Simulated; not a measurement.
# What HF and r²SCAN cost for CH2ClGe

CH2ClGe has 5 atoms, and is taken here with a charge of +1 and with spin multiplicity 1. A run at the r²SCAN-D4/def2-SVP level (74 basis functions) took 0.89 s, on 1 thread of an Intel Xeon 6975P-C (Granite Rapids).

Neighbour distances: Ge–C 1.86 Å, C–Cl 1.76 Å, Cl–H 1.30 Å, C–H 1.09 Å. Single points, run with an electronic-structure code. Hardware for each run: 1 thread of an Intel Xeon 6975P-C (Granite Rapids).

| Method | Basis | Energy (hartree) | HOMO–LUMO gap (eV) | Wall time | Notes |
| --- | --- | --- | --- | --- | --- |
| r²SCAN-D4 | def2-SVP (74 functions) | −2575.60164 | 2.27 | 0.89 s | no search from other starts |
| HF | STO-3G (34 functions) | −2544.49112 | – | 0.16 s |  |

No ratio is drawn from the two times, since the runs differ in settings.

The r²SCAN-D4/def2-SVP run was launched with `dft run input.yaml --threads 1 --pin off --max-ram 2610MiB --events-out events.jsonl --progress --plain --runs-dir runs`.

Times are wall-clock times, each measured once on a host shared with other jobs, which makes it rough. The program was a development build of December 2026, and later builds may differ in speed. Unless noted, its times include a search for a lower state from other starts. The results hold for the settings shown, and need not be converged.
